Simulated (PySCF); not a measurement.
# The cost of calculations on C6H5I

C6H5I (SMILES [I-].[c]1ccccc1) has 12 atoms, and is taken here with a charge of −1 and with spin multiplicity 2. A run at the ωB97X-D3(BJ)/def2-SVPD level (195 basis functions) needed 43 s in PySCF, on 1 thread of an Arm Neoverse V2. Every run below took under a minute.

Neighbour distances: C–C 1.38 to 1.39 Å, C–H 1.08 to 1.09 Å. No bond of normal length joins I and C6H5, which come within 2.83 Å. Single points, computed with PySCF 2.14.0 (with in-house routines). Settings: unrestricted; density fitting; core potential. Each one ran with 1 thread of an Arm Neoverse V2.

| Method | Basis | Energy (hartree) | Wall time |
| --- | --- | --- | --- |
| M06-2X | ma-def2-SVP (163 functions) | −529.01363 | 51 s |
| ωB97X-D3(BJ) | def2-SVPD (195 functions) | −529.40117 | 43 s |

No cost ratio is given, since the runs differ in settings.

Times are wall-clock times, each measured once on a shared host, where other jobs can slow it. The results hold for the settings shown, and need not be converged.
